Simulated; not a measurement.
# How long does CCSD(T) take for Si2H4O2?

Si2H4O2 has 8 atoms, and is taken here with a charge of +1 and with spin multiplicity 2. A run at the CCSD(T)/def2-TZVPP level (202 basis functions) took 5.5 min, on 4 threads of an Arm Neoverse V2, building on an earlier run. Every run below took under ten minutes.

Neighbour distances: Si–Si 2.41 Å, Si–O 1.70 Å, Si–H 1.49 Å. Single points, run with an electronic-structure code. Settings: unrestricted; no search from other starts; started from an earlier run. Each one ran with 4 threads of an Arm Neoverse V2.
- PBE-D4 (def2-TZVP, 160 functions): 3.3 s; energy −731.23164 hartree
- r²SCAN-D4 (def2-TZVP, 160 functions): 5.5 s; energy −731.56209 hartree
- PBE0-D4 (def2-TZVP, 160 functions): 3.4 s; energy −731.26967 hartree
- CCSD(T) (def2-TZVPP, 202 functions; 12 frozen orbitals): 5.5 min; energy −730.50875 hartree, correlation energy −0.72056 hartree

No ratio to PBE-D4/def2-TZVP is drawn for r²SCAN-D4/def2-TZVP, PBE0-D4/def2-TZVP or CCSD(T)/def2-TZVPP, because of different settings or a start from an earlier run. The T1 diagnostic reaches 0.083, so coupled cluster is less dependable here than usual.

The CCSD(T)/def2-TZVPP run was launched with `dft run in.yaml --threads 4 --pin off --events-out ev --progress --plain --max-ram 3916MiB`.

Times are wall-clock times, each measured once on a shared host, where other jobs can slow it. The program was a development build of December 2026, and later builds may differ in speed. The results hold for the settings shown, and need not be converged.
